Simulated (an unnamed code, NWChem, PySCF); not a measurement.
# How long does CCSD(T) take for BSiN2H7O?

BSiN2H7O (SMILES NB(N)O[SiH3]) has 12 atoms, and is taken here as neutral and with spin multiplicity 1. A run at the CCSD(T)/def2-TZVPP level (264 basis functions) needed 3.1 min in the unnamed code, on 4 threads of an Arm Neoverse V1.

Neighbour distances include: Si–O 1.63 Å, B–O 1.39 Å, B–N 1.41 to 1.42 Å, Si–H 1.48 to 1.49 Å. Single points, run with the unnamed code. Hardware for each run: 4 threads of an Arm Neoverse V1.

| Method | Basis | Energy (hartree) | Correlation energy (hartree) | HOMO–LUMO gap (eV) | Dipole (D) | Wall time | Notes |
| --- | --- | --- | --- | --- | --- | --- | --- |
| BLYP-D4 | def2-TZVPP (264 functions) | −503.50525 | – | 5.06 | – | 2.1 s |  |
| revPBE-D4 | def2-TZVPP (264 functions) | −503.44473 | – | 5.14 | – | 2.1 s |  |
| B97M-V | def2-TZVPP (264 functions) | −503.45512 | – | 5.65 | – | 9.0 s |  |
| r²SCAN-D4 | def2-TZVPP (264 functions) | −503.41838 | – | 5.90 | 1.68 | 4.9 s | also forces |
| HSE06-D4 | def2-TZVPP (264 functions) | −503.17730 | – | 6.58 | – | 3.3 s |  |
| PBE0-D4 | def2-TZVPP (264 functions) | −503.19558 | – | 7.36 | – | 2.9 s |  |
| r²SCAN0-D4 | def2-TZVPP (264 functions) | −503.39108 | – | 7.90 | – | 5.0 s |  |
| B2PLYP | def2-TZVPP (264 functions) | −503.27964 | – | – | – | 5.5 s | 9 frozen orbitals |
| MP2 | def2-QZVPP (508 functions) | −502.71763 | −0.94851 | – | – | 23 s | 9 frozen orbitals |
| RPA@PBE | def2-TZVPP (264 functions) | −503.13686 | −1.44635 | – | – | 6.5 s | 9 frozen orbitals |
| CCSD(T) | def2-TZVPP (264 functions) | −502.70435 | −0.95549 | – | – | 3.1 min | 9 frozen orbitals |

On like hardware and at like settings, B2PLYP/def2-TZVPP took about 2.6 times as long as BLYP-D4/def2-TZVPP, RPA@PBE/def2-TZVPP about 3.1 times and CCSD(T)/def2-TZVPP about 89 times. No ratio to BLYP-D4/def2-TZVPP is drawn for r²SCAN-D4/def2-TZVPP or MP2/def2-QZVPP, since the runs differ in settings.

Another geometry was used too. Neighbour distances include: Si–O 1.65 Å, B–O 1.39 Å, B–N 1.42 Å, Si–H 1.49 to 1.50 Å. NMR calculations, computed with PySCF 2.14.0 (with in-house routines). Settings: pcSseg-2 (285 functions); density fitting. Each run used 1 thread of an Arm Neoverse V2.

| Method | Mean H shielding (ppm) | HOMO–LUMO gap (eV) |
| --- | --- | --- |
| PBE | 28.04 | 4.93 |
| PBE0 | 28.16 | 7.14 |

Neighbour distances include: Si–O 1.63 Å, B–O 1.39 Å, B–N 1.41 to 1.42 Å, Si–H 1.48 to 1.49 Å. Single points with forces, computed with NWChem 7.3.0. Each run used 1 thread of an Intel Xeon Platinum 8259CL (Cascade Lake).

| Method | Basis | Energy (hartree) | Correlation energy (hartree) | HOMO–LUMO gap (eV) | Dipole (D) | Notes |
| --- | --- | --- | --- | --- | --- | --- |
| HF | def2-SVP (109 functions) | −501.38557 | – | – | – |  |
| PBE0 | def2-SVP (109 functions) | −502.82994 | – | 7.73 | 1.82 |  |
| MP2 | 6-31G* (88 functions) | −502.25127 | −0.64649 | – | – | 9 frozen orbitals |

No ratio to HF/def2-SVP is drawn for PBE0/def2-SVP or MP2/6-31G*, since the runs differ in settings.

The CCSD(T)/def2-TZVPP run was launched with `dft run in.yaml --threads 4 --pin off --events-out ev --progress --plain --max-ram 10444MiB`.

Each time is the wall time of a single run on a host shared with other jobs, which makes it rough. The unnamed code was a development build of December 2026, and later builds may differ in speed. Unless noted, its times include a search for a lower state from other starts. Results belong to these settings; their convergence is not shown here.
